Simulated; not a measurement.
# CuGa27As27 at 3 levels of theory: results, times and hardware

The system is a supercell of composition CuGa27As27 with a charge of +1 per cell. A run at the HSE06 level (55 atoms, 1×1×1 shifted k mesh) needed 40 s, on one NVIDIA H100 GPU and 2 threads of an AMD EPYC 7R13 (Zen 3). Every run below took under a minute.

Cell: 55 atoms, edges of 12.017 Å, angles of 60°, 22.31 Å³ per atom. Single points with forces, computed with an electronic-structure code. Settings: no spin polarisation. Hardware for each run: one NVIDIA H100 GPU and 2 threads of an AMD EPYC 7R13 (Zen 3).

| Method | Basis | k mesh | Gap (eV) | Largest force (eV/Å) | Wall time |
| --- | --- | --- | --- | --- | --- |
| PBE | PAW (an earlier set), 420 eV | 2×2×2 shifted | 1.02 | 0.055 | 5.2 s |
| r²SCAN | PAW (an earlier set), 500 eV | 1×1×1 shifted | 1.36 | 0.107 | 3.6 s |
| HSE06 | PAW (an earlier set), 420 eV | 1×1×1 shifted | – | 0.063 | 40 s |

No ratio to PBE is drawn for r²SCAN or HSE06, since the runs differ in settings. At one k point in this cell, the results of HSE06 may be off.

Times are wall-clock times, each measured once on a shared host, where other jobs can slow it. Other jobs may have used the GPU too. The program was a development build of December 2026, and later builds may differ in speed. Gaps lie between the cell's highest filled and lowest empty level on the k mesh. The results hold for the settings shown, and need not be converged.
